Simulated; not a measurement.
# How long does CCSD(T) take for SnSiH4O2?

SnSiH4O2 (SMILES O[SiH2][O][SnH]) has 8 atoms, and is taken here as neutral and with spin multiplicity 1. A run at the CCSD(T)/def2-SVP level (92 basis functions) finished in 7.5 s, on 2 threads of an Arm Neoverse V2. Every run below took under ten seconds.

Neighbour distances include: Sn–O 2.01 Å, Si–O 1.65 to 1.66 Å, Sn–H 1.80 Å, Si–H 1.49 to 1.50 Å. Single points, run with an electronic-structure code. Settings: core potential. Each one ran with 2 threads of an Arm Neoverse V2.

| Method | Basis | Energy (hartree) | Correlation energy (hartree) | HOMO–LUMO gap (eV) | Dipole (D) | Wall time | Notes |
| --- | --- | --- | --- | --- | --- | --- | --- |
| PBE0 | def2-TZVPD (215 functions) | −656.54570 | – | 4.22 | 2.21 | 8.1 s | also forces |
| MP2 | def2-TZVPP (210 functions) | −655.44135 | −0.91016 | – | – | 5.1 s | 11 frozen orbitals |
| CCSD(T) | def2-SVP (92 functions) | −654.82819 | −0.61343 | – | – | 7.5 s | 11 frozen orbitals |

No ratio to PBE0/def2-TZVPD is drawn for MP2/def2-TZVPP or CCSD(T)/def2-SVP, since the runs differ in settings.

Another geometry was used too. Neighbour distances include: Sn–O 2.00 Å, Si–O 1.62 to 1.63 Å, Sn–H 1.93 Å, Si–H 1.46 Å. Single point, computed with an electronic-structure code. Settings: def2-SVP (92 functions); no search from other starts; core potential. r²SCAN-D4 took 1.8 s on 2 threads of an Arm Neoverse V2. Result: energy −656.48628 hartree, HOMO–LUMO gap 2.59 eV.

The CCSD(T)/def2-SVP run was launched with `dft run input.yaml --threads 2 --pin off --max-ram 5220MiB --events-out events.jsonl --progress --plain --runs-dir runs`.

Each time is the wall time of a single run on a shared host, where other jobs can slow it. The times of the program are those of a development build of December 2026. Unless noted, its times include a search for a lower state from other starts. The results hold for the settings shown, and need not be converged.
